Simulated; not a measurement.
# Sn3Bi2 at 8 levels of theory: results, times and hardware

Sn3Bi2 has 5 atoms, and is taken here as neutral and with spin multiplicity 1. A run at the CCSD(T)/def2-SVP level (130 basis functions) needed 41 s, on 4 threads of an Intel Xeon at 2.5 GHz, building on an earlier run. Every run below took under five minutes.

Neighbour distances: Bi–Bi 3.08 Å, Sn–Bi 3.04 to 3.17 Å, Sn–Sn 2.92 Å. Single points, run with an electronic-structure code. Settings: no search from other starts; core potential; started from an earlier run. Hardware for each run: 4 threads of an Intel Xeon at 2.5 GHz.

| Method | Basis | Energy (hartree) | Correlation energy (hartree) | HOMO–LUMO gap (eV) | Dipole (D) | Wall time | Notes |
| --- | --- | --- | --- | --- | --- | --- | --- |
| PBE-D4 | def2-TZVP (250 functions) | −1072.50276 | – | 2.04 | – | 16 s |  |
| r²SCAN-D4 | def2-TZVP (250 functions) | −1072.86452 | – | 2.25 | – | 20 s |  |
| B3LYP-D4 | def2-TZVP (250 functions) | −1072.79472 | – | 2.98 | – | 19 s |  |
| PBE0-D4 | def2-TZVP (250 functions) | −1072.45857 | – | 3.28 | – | 26 s |  |
| ωB97M-V | def2-TZVP (250 functions) | −1072.12361 | – | 6.38 | 0.23 | 63 s | also forces |
| MP2 | def2-TZVP (250 functions) | −1069.21833 | −1.85948 | – | – | 30 s | 20 frozen orbitals |
| RPA@PBE | def2-TZVP (250 functions) | −1069.59074 | −2.30664 | – | – | 34 s | 20 frozen orbitals |
| CCSD(T) | def2-SVP (130 functions) | −1067.91540 | −0.58518 | – | – | 41 s | 20 frozen orbitals |

No ratio to PBE-D4/def2-TZVP is drawn for the higher levels, because of different settings or a start from an earlier run.

The CCSD(T)/def2-SVP run was launched with `dft run in.yaml --threads 4 --pin off --events-out ev --progress --plain --max-ram 4787MiB`.

Each time is the wall time of a single run on a host shared with other jobs, which makes it rough. The program was a development build of December 2026, and later builds may differ in speed. The results hold for the settings shown, and need not be converged.
